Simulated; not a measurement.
# How long does r²SCAN take for MoIr2?

The system is a crystal of composition MoIr2. A run at the r²SCAN level (6 atoms, 12×12×4 k mesh) needed 33 s, on 1 thread of an Intel Xeon Platinum 8488C (Sapphire Rapids). Every run below took under a minute.

Starting cell: 6 atoms, space group P4/mmm, edges of 2.934, 2.934 and 10.450 Å, angles of 90°, 15.00 Å³ per atom. Relaxation of cell and atoms, run with an electronic-structure code. Settings: plane waves to 420 eV with PAW; a 5×5×2 k mesh; no spin polarisation. PBE took 15 s on 1 thread of an Intel Xeon Platinum 8488C (Sapphire Rapids). Result: relaxed volume 14.84 Å³/atom, no gap.

Another cell: 6 atoms, space group P4/mmm, edges of 2.753, 2.753 and 11.741 Å, angles of 90°, 14.83 Å³ per atom. Single point with forces and stress, computed with an electronic-structure code. Settings: plane waves to 500 eV with PAW; a 12×12×4 k mesh; no spin polarisation. r²SCAN took 33 s on 1 thread of an Intel Xeon Platinum 8488C (Sapphire Rapids). Result: no gap, pressure −5.7 GPa, largest force 0.072 eV/Å.

The r²SCAN run was launched with `dft run input.yaml --threads 1 --pin off --max-ram 2560MiB --backend cpu --events-out ev --progress --plain --runs-dir out`.

Times are wall-clock times, each measured once on a host shared with other jobs, which makes it rough. The program was a development build of December 2026, and later builds may differ in speed. The results hold for the settings shown, and need not be converged.
